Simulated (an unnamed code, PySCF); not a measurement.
# CH7NSSi: results and run times by method

CH7NSSi (SMILES CS[SiH2]N) has 11 atoms, and is taken here as neutral and with spin multiplicity 1. A run at the CCSD(T)/def2-TZVPP level (244 basis functions) needed 24 s in the unnamed code, on 4 threads of an Intel Xeon 6975P-C (Granite Rapids).

Neighbour distances include: Si–S 2.13 Å, C–S 1.81 Å, Si–N 1.71 Å, Si–H 1.48 to 1.49 Å. Single points, computed with the unnamed code. Each run used 4 threads of an Intel Xeon 6975P-C (Granite Rapids).

| Method | Basis | Energy (hartree) | Correlation energy (hartree) | HOMO–LUMO gap (eV) | Dipole (D) | Wall time | Notes |
| --- | --- | --- | --- | --- | --- | --- | --- |
| BLYP-D4 | def2-TZVPP (244 functions) | −784.83407 | – | 4.97 | – | 1.1 s |  |
| revPBE-D4 | def2-TZVPP (244 functions) | −784.73180 | – | 5.10 | – | 1.0 s |  |
| B97M-V | def2-TZVPP (244 functions) | −784.68848 | – | 5.61 | – | 3.3 s |  |
| r²SCAN-D4 | def2-TZVPP (244 functions) | −784.76355 | – | 5.75 | 2.52 | 2.0 s | also forces |
| HSE06-D4 | def2-TZVPP (244 functions) | −784.48267 | – | 6.34 | – | 1.6 s |  |
| PBE0-D4 | def2-TZVPP (244 functions) | −784.50288 | – | 7.11 | – | 1.4 s |  |
| ωB97X-V | def2-TZVPP (244 functions) | −784.73796 | – | 11.40 | – | 3.3 s |  |
| B2PLYP | def2-TZVPP (244 functions) | −784.53929 | – | – | – | 2.5 s | 12 frozen orbitals |
| MP2 | def2-QZVPP (464 functions) | −783.75302 | −0.74970 | – | – | 10 s | 12 frozen orbitals |
| RPA@PBE | def2-TZVPP (244 functions) | −784.12066 | −1.19295 | – | – | 2.2 s | 12 frozen orbitals |
| CCSD(T) | def2-TZVPP (244 functions) | −783.75604 | −0.77820 | – | – | 24 s | 12 frozen orbitals |

At the same numerical settings on the same kind of machine, B2PLYP/def2-TZVPP took about 2.3 times as long as BLYP-D4/def2-TZVPP, RPA@PBE/def2-TZVPP about 2.1 times and CCSD(T)/def2-TZVPP about 23 times. No ratio to BLYP-D4/def2-TZVPP is drawn for r²SCAN-D4/def2-TZVPP or MP2/def2-QZVPP, since the runs differ in settings.

Another geometry was used too. Neighbour distances include: Si–S 2.15 Å, C–S 1.82 Å, Si–N 1.72 Å, Si–H 1.49 to 1.50 Å. NMR calculations, run with PySCF 2.14.0 (with in-house routines). Settings: pcSseg-2 (256 functions); density fitting. Hardware for each run: 1 thread of an Arm Neoverse V2.

| Method | Mean C shielding (ppm) | Mean H shielding (ppm) | HOMO–LUMO gap (eV) |
| --- | --- | --- | --- |
| PBE | 166.8 | 28.55 | 4.57 |
| B3LYP | 166.5 | 28.85 | 6.11 |

The CCSD(T)/def2-TZVPP run was launched with `dft run in.yaml --threads 4 --pin off --events-out ev --progress --plain --max-ram 10444MiB`.

Times are wall-clock times, each measured once on a host shared with other jobs, which makes it rough. The times of the unnamed code are those of a development build of December 2026. Unless noted, its times include a search for a lower state from other starts. Results belong to these settings; their convergence is not shown here.
